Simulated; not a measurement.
# What PBE and CCSD(T) cost for Al2H3S

Al2H3S has 6 atoms, and is taken here as neutral and with spin multiplicity 2. A run at the CCSD(T)/def2-TZVPP level (168 basis functions) finished in 67 s, on 2 threads of an Arm Neoverse V2. Every run below took under five minutes.

Neighbour distances: Al–S 2.62 Å, Al–Al 2.55 Å, S–H 1.34 to 1.35 Å, Al–H 1.62 Å. Single points, run with an electronic-structure code. Settings: def2-TZVPP (168 functions); unrestricted. Hardware for each run: 2 threads of an Arm Neoverse V2.
- PBE-D4: 7.0 s; energy −884.36485 hartree
- r²SCAN-D4: 21 s; energy −884.71612 hartree
- B3LYP-D4: 7.5 s; energy −884.87443 hartree
- PBE0-D4: 9.0 s; energy −884.43695 hartree
- ωB97M-V: 36 s; energy −884.72875 hartree
- CCSD(T) (15 frozen orbitals): 67 s; energy −883.44463 hartree, correlation energy −0.38434 hartree

No ratio to PBE-D4 is drawn for the higher levels, because of different settings or searches for a lower state. ⟨S²⟩ of the unrestricted determinant reaches 1.27, against 0.75 for a pure spin state. The T1 diagnostic reaches 0.085, so coupled cluster is less dependable here than usual.

The CCSD(T) run was launched with `dft run in.yaml --threads 2 --pin off --events-out ev --progress --plain --max-ram 4352MiB`.

Times are wall-clock times, each measured once on a host shared with other jobs, which makes it rough. The times of the program are those of a development build of December 2026. Unless noted, its times include a search for a lower state from other starts. Results belong to these settings; their convergence is not shown here.
